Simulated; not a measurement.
# BSnH2O2 at 2 levels of theory: results, times and hardware

BSnH2O2 (SMILES O=B[O][SnH2-]) has 6 atoms, and is taken here with a charge of −1 and with spin multiplicity 3, which need not be its ground state. A run at the PBE0/def2-TZVPD level (191 basis functions) finished in 11 s, on 2 threads of an Arm Neoverse V1. Every run below took under a minute.

Neighbour distances: Sn–O 2.22 Å, B–O 1.24 to 1.28 Å, Sn–H 1.81 Å. Single point, run with an electronic-structure code. Settings: def2-TZVPD (191 functions); unrestricted; core potential. PBE0 took 11 s on 2 threads of an Arm Neoverse V1. Result: energy −390.75426 hartree.

Another geometry was used too. Neighbour distances: Sn–O 2.22 Å, B–O 1.22 to 1.26 Å, Sn–H 1.90 to 1.91 Å. Single point, run with an electronic-structure code. Settings: def2-SVPD (114 functions); unrestricted; no search from other starts; core potential. r²SCAN-D4 took 4.8 s on 2 threads of an Arm Neoverse V1. Result: energy −390.72450 hartree.

The PBE0/def2-TZVPD run was launched with `dft run input.yaml --threads 2 --pin off --max-ram 4350MiB --events-out events.jsonl --progress --plain --runs-dir runs`.

Each time is the wall time of a single run on a host shared with other jobs, which makes it rough. The times of the program are those of a development build of December 2026. Unless noted, its times include a search for a lower state from other starts. The results hold for the settings shown, and need not be converged.
